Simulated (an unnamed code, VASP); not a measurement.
# Pt2GeAs2: results and run times by method

The system is a crystal of composition Pt2GeAs2. A relaxation of cell and atoms at the r²SCAN+rVV10 level (10 atoms, 6×6×6 k mesh) finished in 71 s in the unnamed code, on 4 threads of an AMD EPYC 9R14 (Zen 4).

Starting cell: 10 atoms, space group I4/mcm, edges of 6.482 Å, angles of 98.9°, 98.9° and 133.8°, 18.09 Å³ per atom. Relaxation of cell and atoms, computed with the unnamed code. Settings: plane waves to 500 eV with PAW; a 6×6×6 k mesh; no spin polarisation. r²SCAN+rVV10 took 71 s on 4 threads of an AMD EPYC 9R14 (Zen 4). Result: relaxed volume 18.26 Å³/atom, no gap.

The cell is the same as at the start above. Single point with forces, stress and fields on a grid, run with VASP 6.6.1. Settings: plane waves to 500 eV with PAW (As, Ge_d, Pt); a 4×4×4 k mesh; no spin polarisation; PBEsol. Result: no gap, pressure 0.2 GPa, largest force 0.024 eV/Å.

The r²SCAN+rVV10 run was launched with `dft run input.yaml --threads 4 --pin off --max-ram 4608MiB --backend cpu --events-out ev --progress --plain --runs-dir out`.

Each time is the wall time of a single run on a shared host, where other jobs can slow it. The unnamed code was a development build of December 2026, and later builds may differ in speed. The results hold for the settings shown, and need not be converged.
